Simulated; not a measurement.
# What PBE and CCSD(T) cost for CH8BNO2

CH8BNO2 has 13 atoms, and is taken here as neutral and with spin multiplicity 1. A run at the CCSD(T)/def2-TZVPP level (267 basis functions) finished in 32 s, on 8 threads of an AMD EPYC 9R45 (Zen 5). Every run below took under a minute.

Neighbour distances include: B–O 1.43 to 1.44 Å, B–N 1.74 Å, B–C 1.61 Å, O–H 0.96 Å. The geometry need not be a minimum. Single points, run with an electronic-structure code. Hardware for each run: 8 threads of an AMD EPYC 9R45 (Zen 5).

| Method | Basis | Energy (hartree) | Correlation energy (hartree) | HOMO–LUMO gap (eV) | Wall time | Notes |
| --- | --- | --- | --- | --- | --- | --- |
| LDA | def2-TZVPP (267 functions) | −270.99975 | – | – | 0.40 s |  |
| PBE-D4 | def2-TZVPP (267 functions) | −272.88657 | – | – | 0.55 s |  |
| B97M-V | def2-TZVPP (267 functions) | −273.16742 | – | – | 1.6 s |  |
| r²SCAN-D4 | def2-TZVPP (267 functions) | −273.06628 | – | – | 0.85 s |  |
| HF | STO-3G (33 functions) | −267.94291 | – | – | 0.10 s |  |
| B3LYP-D4 | def2-TZVPP (267 functions) | −273.23617 | – | – | 0.65 s |  |
| PBE0-D4 | def2-TZVPP (267 functions) | −272.90662 | – | 7.51 | 0.70 s |  |
| ωB97M-V | def2-TZVPP (267 functions) | −273.10252 | – | – | 1.6 s |  |
| PBE-QIDH | def2-TZVPP (267 functions) | −272.86958 | – | – | 1.3 s | 5 frozen orbitals |
| MP2 | def2-QZVPP (525 functions) | −272.71489 | −1.08166 | – | 6.0 s | 5 frozen orbitals |
| RPA@PBE | def2-TZVPP (267 functions) | −273.17113 | −1.60166 | – | 1.9 s | 5 frozen orbitals |
| CCSD(T) | def2-TZVPP (267 functions) | −272.69858 | −1.07811 | – | 32 s | 5 frozen orbitals |

At the same numerical settings on the same kind of machine, PBE-QIDH/def2-TZVPP took about 0.84 times as long as B97M-V/def2-TZVPP, RPA@PBE/def2-TZVPP about 1.2 times and CCSD(T)/def2-TZVPP about 20 times. A ratio under one can come from fewer iterations or a quieter host. No ratio to B97M-V/def2-TZVPP is drawn for B3LYP-D4/def2-TZVPP, PBE0-D4/def2-TZVPP or MP2/def2-QZVPP, because of different settings or a very short run.

The CCSD(T)/def2-TZVPP run was launched with `dft run in.yaml --threads 8 --pin off --events-out ev --progress --plain --max-ram 19148MiB`.

Each time is the wall time of a single run on a shared host, where other jobs can slow it. The program was a development build of December 2026, and later builds may differ in speed. Unless noted, its times include a search for a lower state from other starts. Results belong to these settings; their convergence is not shown here.
